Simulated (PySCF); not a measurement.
# C6H11OS: results and run times by method

C6H11OS (SMILES CC#CC[S+](C)(C)=O) has 19 atoms, and is taken here with a charge of +1 and with spin multiplicity 1. An NMR calculation at the PBE0/pcSseg-1 level (198 basis functions) took 59 s in PySCF, on 1 thread of an Arm Neoverse N1. Every run below took under five minutes.

Neighbour distances: S–O 1.42 Å, C–S 1.80 to 1.83 Å, C–C 1.20 to 1.44 Å, C–H 1.08 to 1.09 Å. NMR calculations with field gradients, run with PySCF 2.14.0 (with in-house routines). Settings: density fitting. Hardware for each run: 1 thread of an Arm Neoverse N1.

| Method | Basis | Mean C shielding (ppm) | Mean H shielding (ppm) | HOMO–LUMO gap (eV) | Wall time |
| --- | --- | --- | --- | --- | --- |
| B97-2 | ANO-RCC-VDZP (171 functions) | 141.4 | 28.51 | 7.08 | 93 s |
| LC-ωPBE | pcseg-1 (171 functions) | 149.6 | 28.53 | 12.51 | 74 s |
| PBE0 | pcSseg-1 (198 functions) | 133.5 | 28.22 | 7.41 | 59 s |

No ratio to B97-2/ANO-RCC-VDZP is drawn for LC-ωPBE/pcseg-1 or PBE0/pcSseg-1, since the runs differ in settings.

Times are wall-clock times, each measured once on a shared host, where other jobs can slow it. The results hold for the settings shown, and need not be converged.
